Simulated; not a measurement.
# The cost of calculations on Hf31AlO64

The system is a supercell of composition Hf31AlO64. A run at the r²SCAN level (96 atoms, 1×1×1 k mesh) finished in 13 s, on one NVIDIA H100 GPU and 4 threads of an AMD EPYC 7R13 (Zen 3).

Cell: 96 atoms, edges of 10.589, 11.438 and 10.203 Å, angles of 90°, 90° and 62.4°, 11.41 Å³ per atom. Single points with forces, computed with an electronic-structure code. Settings: spin-polarised; total moment held. Each run used one NVIDIA H100 GPU and 4 threads of an AMD EPYC 7R13 (Zen 3).

| Method | Basis | k mesh | Gap (eV) | Largest force (eV/Å) | Net moment (μB) | Wall time | Notes |
| --- | --- | --- | --- | --- | --- | --- | --- |
| PBE | PAW (an earlier set), 420 eV | 2×2×2 shifted | 0.20 | 0.129 | 1.00 | 37 s | started from an earlier run; also populations, field gradients and analysis of states |
| r²SCAN | PAW (an earlier set), 500 eV | 1×1×1 | 0.48 | 0.365 | 1.00 | 13 s |  |

No cost ratio is given, since the runs differ in settings.

Each time is the wall time of a single run on a shared host, where other jobs can slow it. Other jobs may have used the GPU too. The times of the program are those of a development build of December 2026. With spin, its times can include a search for a lower state. Gaps lie between the cell's highest filled and lowest empty level on the k mesh. Results belong to these settings; their convergence is not shown here.
